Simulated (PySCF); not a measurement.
# Timings for C4H4FNOS: ωB97X and PBE0

C4H4FNOS (SMILES N#CCC(=S)OCF) has 12 atoms, and is taken here as neutral and with spin multiplicity 1. An NMR calculation at the PBE0/pcSseg-1 level (163 basis functions) needed 18 s in PySCF, on 1 thread of an Arm Neoverse V2. Every run below took under a minute.

Neighbour distances include: C–S 1.62 Å, C–F 1.36 Å, C–O 1.34 to 1.39 Å, C–N 1.14 Å. NMR calculations with field gradients, computed with PySCF 2.14.0 (with in-house routines). Settings: density fitting. Each run used 1 thread of an Arm Neoverse V2.
- PBE0 (pcSseg-1, 163 functions): 18 s; mean C shielding 68.0 ppm, mean H shielding 26.55 ppm, HOMO–LUMO gap 5.05 eV
- ωB97X (def2-SVP, 136 functions): 18 s; mean C shielding 85.6 ppm, mean H shielding 27.08 ppm, HOMO–LUMO gap 9.63 eV

No cost ratio is given, since the runs differ in settings.

Each time is the wall time of a single run on a shared host, where other jobs can slow it. The results hold for the settings shown, and need not be converged.
